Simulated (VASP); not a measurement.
# What PBE and r²SCAN cost for BaZnSbCl

The system is a crystal of composition BaZnSbCl. A run at the r²SCAN level (8 atoms, 7×7×4 k mesh) took 13 min in VASP, with 1 MPI rank on an AMD EPYC (Zen 5).

Cell: 8 atoms, space group P4/nmm, edges of 4.702, 4.702 and 10.360 Å, angles of 90°, 28.63 Å³ per atom. Single points with forces and stress, computed with VASP 6.6.1. Settings: plane waves to 520 eV with PAW (Ba_sv, Cl, Sb, Zn); a 4×4×2 k mesh; no spin polarisation. Hardware for each run: 1 MPI rank on an Intel Xeon Platinum 8259CL (Cascade Lake).

| Method | Gap (eV) | Pressure (GPa) | Largest force (eV/Å) | Wall time |
| --- | --- | --- | --- | --- |
| PBE-D4 | none | 2.9 | 3.388 | 1.8 min |
| revPBE | none | 5.8 | 3.482 | 2.0 min |

The forces show that the atoms are well away from equilibrium.

Another cell: 8 atoms, space group P4/nmm, edges of 4.680, 4.680 and 10.312 Å, angles of 90°, 28.24 Å³ per atom. Single point with forces and stress, computed with VASP 6.6.1. Settings: plane waves to 550 eV with PAW (Ba_sv, Cl, Sb, Zn); a 7×7×4 k mesh; no spin polarisation. r²SCAN took 13 min with 1 MPI rank on an AMD EPYC (Zen 5). Result: no gap, pressure 4.7 GPa, largest force 3.685 eV/Å.

The forces show that the atoms are well away from equilibrium. The time of r²SCAN includes a first step with PBE, which took 3.7 min.

Each step of the r²SCAN run was launched with `mpirun -np 1 vasp_std > vasp.out`.

Times are wall-clock times, each measured once on a shared host, where other jobs can slow it. The results hold for the settings shown, and need not be converged.
